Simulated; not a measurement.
# CHGaS at 14 levels of theory: results, times and hardware

CHGaS has 4 atoms, and is taken here as neutral and with spin multiplicity 1. A run at the CCSDT(Q)/cc-pVDZ level (64 basis functions) needed 8.7 min, on 1 thread of an Arm Neoverse N1. Every run below took under ten minutes.

Neighbour distances: Ga–C 1.99 Å, C–S 1.68 Å, S–H 1.35 Å. Single points, run with an electronic-structure code. Settings: cc-pVDZ (64 functions). Each run used 1 thread of an Arm Neoverse N1.

| Method | Energy (hartree) | Correlation energy (hartree) | Dipole (D) | Wall time | Notes |
| --- | --- | --- | --- | --- | --- |
| LDA | −2356.84195 | – | – | 7.0 s | unrestricted |
| PBE | −2361.10022 | – | – | 13 s | unrestricted |
| r²SCAN | −2361.54555 | – | 1.47 | 26 s | unrestricted; also forces |
| HF | −2359.10076 | – | – | 19 s | unrestricted |
| B3LYP | −2361.67922 | – | – | 14 s | unrestricted |
| PBE0 | −2361.16794 | – | 1.30 | 17 s | unrestricted; also forces |
| ωB97M-V | −2361.46761 | – | 1.54 | 69 s | unrestricted; also forces |
| PBE-QIDH | −2360.64110 | – | – | 23 s | 20 frozen orbitals; unrestricted |
| MP2 | −2359.39289 | −0.30798 | – | 2.9 s | 15 frozen orbitals |
| RPA@PBE | −2359.56137 | −0.50966 | – | 20 s | 20 frozen orbitals; unrestricted |
| SC-NEVPT2(8,8) | −2359.37599 | – | – | 18 s | frozen core |
| BCCD | −2359.41499 | −0.31423 | – | 45 s | 20 frozen orbitals; unrestricted |
| CCSD(T) | −2359.42945 | −0.32869 | – | 62 s | 20 frozen orbitals; unrestricted; also forces |
| CCSDT(Q) | −2359.43282 | −0.33205 | – | 8.7 min | 20 frozen orbitals; unrestricted |

On like hardware and at like settings, SC-NEVPT2(8,8) took about 6.2 times as long as MP2. No ratio to MP2 is drawn for the other higher levels, since the runs differ in settings. ⟨S²⟩ of the unrestricted determinant reaches 0.89, against 0.00 for a pure spin state. CCSDT(Q) lies 3.37 millihartree below CCSD(T). The T1 diagnostic reaches 0.073, so coupled cluster is less dependable here than usual.

The CCSDT(Q) run was launched with `dft run in.yaml --threads 1 --pin off --events-out ev --progress --plain --max-ram 2393MiB`.

Each time is the wall time of a single run on a shared host, where other jobs can slow it. The program was a development build of December 2026, and later builds may differ in speed. Unless noted, its times include a search for a lower state from other starts. The results hold for the settings shown, and need not be converged.
